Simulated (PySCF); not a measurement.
How long does CCSD take for TiH3O3I?

TiH3O3I (SMILES [OH][Ti]([OH])([OH])[I]) has 8 atoms, and is taken here as neutral and with spin multiplicity 1. A run at the CCSD/def2-SVP level (114 basis functions) finished in 2.9 min in PySCF, on 1 thread of an Intel Xeon at 2.5 GHz (Skylake/Cascade Lake). Every run below took under five minutes.

Neighbour distances: Ti–I 2.60 Å, Ti–O 1.77 to 1.78 Å, O–H 0.96 Å. Single points, computed with PySCF 2.14.0. Each one ran with 1 thread of an Intel Xeon at 2.5 GHz (Skylake/Cascade Lake).

Method     Basis                      Energy (hartree)  Correlation energy (hartree)  HOMO–LUMO gap (eV)  Dipole (D)  Wall time  Notes
r²SCAN     STO-3G (63 functions)      −7918.31597       –                             6.63                4.02        62 s       also forces
HF         def2-SVP (114 functions)   −1371.30039       –                             11.41               3.29        64 s       core potential; also forces
CAM-B3LYP  def2-SVP (114 functions)   −1374.53964       –                             7.49                3.39        4.8 min    core potential; also forces
PBE0       def2-SVP (114 functions)   −1374.15476       –                             5.20                3.28        2.4 min    core potential; also forces
MP2        def2-SVPD (162 functions)  −1372.40151       −1.06537                      –                   –           4.2 min    12 frozen orbitals; core potential; also forces
CCSD       def2-SVP (114 functions)   −1372.31124       −1.01085                      –                   –           2.9 min    12 frozen orbitals; core potential

No ratio to r²SCAN/STO-3G is drawn for the higher levels, since the runs differ in settings.

The CCSD/def2-SVP run was launched with:
    OMP_NUM_THREADS=1 python calc.py

Times are wall-clock times, each measured once on a shared host, where other jobs can slow it. The results hold for the settings shown, and need not be converged.
